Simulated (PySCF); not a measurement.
# How long does PBE0 take for C4H5F3?

C4H5F3 (SMILES FC(F)C1CC1F) has 12 atoms, and is taken here as neutral and with spin multiplicity 1. A TDDFT calculation at the PBE0/def2-SVPD level (189 basis functions) took 17 s in PySCF, on 1 thread of an AMD EPYC 9R14 (Zen 4). Every run below took under a minute.

Neighbour distances: C–F 1.35 to 1.36 Å, C–C 1.49 to 1.51 Å, C–H 1.08 to 1.10 Å. TDDFT calculations with polarisability, computed with PySCF 2.14.0 (with in-house routines). Settings: def2-SVPD (189 functions); density fitting. Each run used 1 thread of an AMD EPYC 9R14 (Zen 4).

| Method | Lowest singlet excitation (eV) | HOMO–LUMO gap (eV) | Wall time | Notes |
| --- | --- | --- | --- | --- |
| KT2 | 7.44 | 7.39 | 25 s | 3 singlets and 5 triplets; also fields on a grid |
| PBE0 | 8.09 | 9.51 | 17 s | 6 singlets and 2 triplets |

No ratio is drawn from the two times, since the runs differ in settings.

Each time is the wall time of a single run on a host shared with other jobs, which makes it rough. Results belong to these settings; their convergence is not shown here.
